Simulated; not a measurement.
# How long does r²SCAN take for Si2H3OF?

Si2H3OF has 7 atoms, and is taken here as neutral and with spin multiplicity 1. A run at the r²SCAN-D4/def2-SVP level (79 basis functions) finished in 1.2 s, on 2 threads of an Arm Neoverse V2.

Neighbour distances: Si–F 1.66 Å, Si–O 1.65 Å, Si–H 1.47 to 1.49 Å, O–H 0.96 Å. No bond of normal length joins SiHF and SiH2O, which come within 2.34 Å. Single points, run with an electronic-structure code. Each one ran with 2 threads of an Arm Neoverse V2.

| Method | Basis | Energy (hartree) | Wall time | Notes |
| --- | --- | --- | --- | --- |
| r²SCAN-D4 | def2-SVP (79 functions) | −755.37152 | 1.2 s | no search from other starts |
| HF | STO-3G (31 functions) | −744.74664 | 0.10 s |  |

No ratio is drawn from the two times, since the runs differ in settings.

The r²SCAN-D4/def2-SVP run was launched with `dft run input.yaml --threads 2 --pin off --max-ram 4350MiB --events-out events.jsonl --progress --plain --runs-dir runs`.

Each time is the wall time of a single run on a shared host, where other jobs can slow it. The times of the program are those of a development build of December 2026. Unless noted, its times include a search for a lower state from other starts. The results hold for the settings shown, and need not be converged.
